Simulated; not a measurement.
# How long does PBE0 take for CH7ClGe?

CH7ClGe has 10 atoms, and is taken here as neutral and with spin multiplicity 1. A geometry optimisation at the PBE0-D4/def2-SVP level (99 basis functions) needed 17 s, on 2 threads of an Arm Neoverse V2. Every run below took under a minute.

Neighbour distances at the start include: Ge–Cl 2.21 Å, Ge–C 1.94 Å, Ge–H 1.53 to 1.54 Å, C–H 1.10 Å. No bond of normal length joins CH5ClGe and H2, which come within 2.46 Å. Geometry optimisation, run with an electronic-structure code. Settings: def2-SVP (99 functions). PBE0-D4 took 17 s on 2 threads of an Arm Neoverse V2. Result: energy −2578.63080 hartree, dipole 2.45 D.

Neighbour distances at the start include: Ge–Cl 2.21 Å, Ge–C 1.96 Å, Ge–H 1.55 Å, C–H 1.10 Å. No bond of normal length joins CH5ClGe and H2, which come within 2.42 Å. Geometry optimisation, run with an electronic-structure code. Settings: def2-mTZVP (98 functions). PBE-D4 took 20 s on 2 threads of an Arm Neoverse V1. Result: energy −2578.97728 hartree, dipole 2.62 D.

The PBE0-D4/def2-SVP run was launched with `dft run input.yaml --threads 2 --pin off --max-ram 3072MiB --backend cpu --events-out ev --progress --plain --runs-dir out`.

Times are wall-clock times, each measured once on a shared host, where other jobs can slow it. The times of the program are those of a development build of December 2026. Unless noted, its times include a search for a lower state from other starts. The results hold for the settings shown, and need not be converged.
